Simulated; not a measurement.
# AuCu2 at 3 levels of theory: results, times and hardware

AuCu2 has 3 atoms, and is taken here with a charge of −1 and with spin multiplicity 1. A run at the PBE0-D4/def2-TZVPD level (139 basis functions) finished in 2.6 s, on 4 threads of an Arm Neoverse V2, building on an earlier run. Every run below took under ten seconds.

Neighbour distances: Au–Cu 2.54 Å, Cu–Cu 2.33 Å. Single points, run with an electronic-structure code. Settings: def2-TZVPD (139 functions); no search from other starts; core potential; started from an earlier run. Each run used 4 threads of an Arm Neoverse V2.
- PBE-D4: 1.8 s; energy −3416.43560 hartree, HOMO–LUMO gap 0.20 eV
- r²SCAN-D4: 3.9 s; energy −3416.89419 hartree, HOMO–LUMO gap 0.41 eV
- PBE0-D4: 2.6 s; energy −3416.36125 hartree, HOMO–LUMO gap 1.31 eV

No ratio to PBE-D4 is drawn for r²SCAN-D4 or PBE0-D4, because of a start from an earlier run. The highest filled level lies above zero in at least one run, where the extra charge is then held only by the finite basis.

The PBE0-D4 run was launched with `dft run in.yaml --threads 4 --pin off --events-out ev --progress --plain --max-ram 3916MiB`.

Times are wall-clock times, each measured once on a host shared with other jobs, which makes it rough. The times of the program are those of a development build of December 2026. The results hold for the settings shown, and need not be converged.
